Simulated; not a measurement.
# CNSi: results and run times by method

CNSi has 3 atoms, and is taken here as neutral and with spin multiplicity 2. A run at the CCSD(T)/cc-pVDZ level (46 basis functions) needed 23 s, on 1 thread of an Arm Neoverse V1. Every run below took under a minute.

Neighbour distances: Si–N 1.62 Å, Si–C 1.82 Å. Single points, computed with an electronic-structure code. Each run used 1 thread of an Arm Neoverse V1.

| Method | Basis | Energy (hartree) | Correlation energy (hartree) | Wall time | Notes |
| --- | --- | --- | --- | --- | --- |
| PBE | cc-pVDZ (46 functions) | −381.79897 | – | 13 s | unrestricted |
| r²SCAN | cc-pVDZ (46 functions) | −381.97268 | – | 28 s | unrestricted |
| HF | cc-pVDZ (46 functions) | −380.99586 | – | 3.9 s | unrestricted |
| B3LYP | cc-pVDZ (46 functions) | −382.06253 | – | 9.0 s | unrestricted |
| PBE0 | cc-pVDZ (46 functions) | −381.80761 | – | 8.5 s | unrestricted |
| ωB97M-V | cc-pVDZ (46 functions) | −381.99259 | – | 34 s | unrestricted |
| B2PLYP | cc-pVDZ (46 functions) | −381.82173 | – | 15 s | 7 frozen orbitals; unrestricted |
| MP2 | 6-31G (31 functions) | −381.04946 | −0.14558 | 2.8 s | 7 frozen orbitals; unrestricted; also forces |
| RPA@PBE | cc-pVDZ (46 functions) | −381.49844 | −0.60856 | 11 s | 7 frozen orbitals; unrestricted |
| SC-NEVPT2(5,4) | cc-pVDZ (46 functions) | −381.28087 | – | 1.5 s | frozen core; restricted open-shell; no search from other starts |

No ratio to PBE/cc-pVDZ is drawn for the higher levels, because of different settings or searches for a lower state. ⟨S²⟩ of the unrestricted determinant reaches 2.48, against 0.75 for a pure spin state.

Another geometry was used too. Neighbour distances: Si–N 1.66 Å, Si–C 1.83 Å. The geometry need not be a minimum. Single points, run with an electronic-structure code. Settings: cc-pVDZ (46 functions). Each one ran with 1 thread of an Arm Neoverse V1.

| Method | Energy (hartree) | Correlation energy (hartree) | Wall time | Notes |
| --- | --- | --- | --- | --- |
| PBE | −381.79967 | – | 10 s | unrestricted |
| CCSD(T) | −381.34726 | −0.43199 | 23 s | 7 frozen orbitals; restricted open-shell |

No ratio is drawn from the two times, since the runs differ in settings. Some correlated runs don't start from the lowest Hartree–Fock determinant. ⟨S²⟩ of the unrestricted determinant reaches 1.15, against 0.75 for a pure spin state. The T1 diagnostic reaches 0.097, so coupled cluster is less dependable here than usual.

The CCSD(T)/cc-pVDZ run was launched with `dft run in.yaml --threads 1 --pin off --events-out ev --progress --plain --max-ram 2393MiB`.

Each time is the wall time of a single run on a host shared with other jobs, which makes it rough. The program was a development build of December 2026, and later builds may differ in speed. Unless noted, its times include a search for a lower state from other starts. Results belong to these settings; their convergence is not shown here.
